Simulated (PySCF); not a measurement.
# What PBE and PBE0 cost for C7H8FNO

C7H8FNO (SMILES C=CCNC(=O)C#CCF) has 18 atoms, and is taken here as neutral and with spin multiplicity 1. An NMR calculation at the PBE0/pcSseg-1 level (210 basis functions) needed 34 s in PySCF, on 1 thread of an AMD EPYC 7R13 (Zen 3). Every run below took under a minute.

Neighbour distances include: C–F 1.37 Å, C–O 1.21 Å, C–N 1.36 to 1.44 Å, C–C 1.21 to 1.50 Å. NMR calculations, run with PySCF 2.14.0 (with in-house routines). Settings: pcSseg-1 (210 functions); density fitting. Each run used 1 thread of an AMD EPYC 7R13 (Zen 3).

| Method | Mean C shielding (ppm) | Mean H shielding (ppm) | HOMO–LUMO gap (eV) | Wall time | Notes |
| --- | --- | --- | --- | --- | --- |
| PBE | 79.2 | 26.19 | 4.35 | 47 s |  |
| PBE0 | 82.4 | 26.19 | 6.60 | 34 s | continuum solvent, cyclohexane |

No cost ratio is given, since the runs differ in settings.

Each time is the wall time of a single run on a host shared with other jobs, which makes it rough. Results belong to these settings; their convergence is not shown here.
